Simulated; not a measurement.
# How long does CCSD(T) take for CH4BSn?

CH4BSn has 7 atoms, and is taken here with a charge of −1 and with spin multiplicity 1. A run at the CCSD(T)/def2-TZVPPD level (198 basis functions) needed 70 s, on 2 threads of an Arm Neoverse V2. Every run below took under five minutes.

Neighbour distances: Sn–C 2.01 Å, B–C 1.33 Å, Sn–H 1.74 Å, B–H 1.18 Å. Single points, run with an electronic-structure code. Settings: def2-TZVPPD (198 functions); core potential. Hardware for each run: 2 threads of an Arm Neoverse V2.

| Method | Energy (hartree) | Correlation energy (hartree) | HOMO–LUMO gap (eV) | Wall time | Notes |
| --- | --- | --- | --- | --- | --- |
| PBE-D4 | −279.51754 | – | – | 2.0 s |  |
| r²SCAN-D4 | −279.65516 | – | – | 3.8 s |  |
| B3LYP-D4 | −279.71343 | – | – | 2.9 s |  |
| PBE0-D4 | −279.53575 | – | 3.99 | 2.9 s |  |
| ωB97M-V | −279.52955 | – | – | 9.0 s |  |
| CCSD(T) | −278.82246 | −0.66085 | – | 70 s | 6 frozen orbitals |

At the same numerical settings on the same kind of machine, r²SCAN-D4 took about 1.8 times as long as PBE-D4, ωB97M-V about 4.4 times and CCSD(T) about 34 times.

The CCSD(T) run was launched with `dft run in.yaml --threads 2 --pin off --events-out ev --progress --plain --max-ram 4352MiB`.

Each time is the wall time of a single run on a host shared with other jobs, which makes it rough. The times of the program are those of a development build of December 2026. Unless noted, its times include a search for a lower state from other starts. The results hold for the settings shown, and need not be converged.
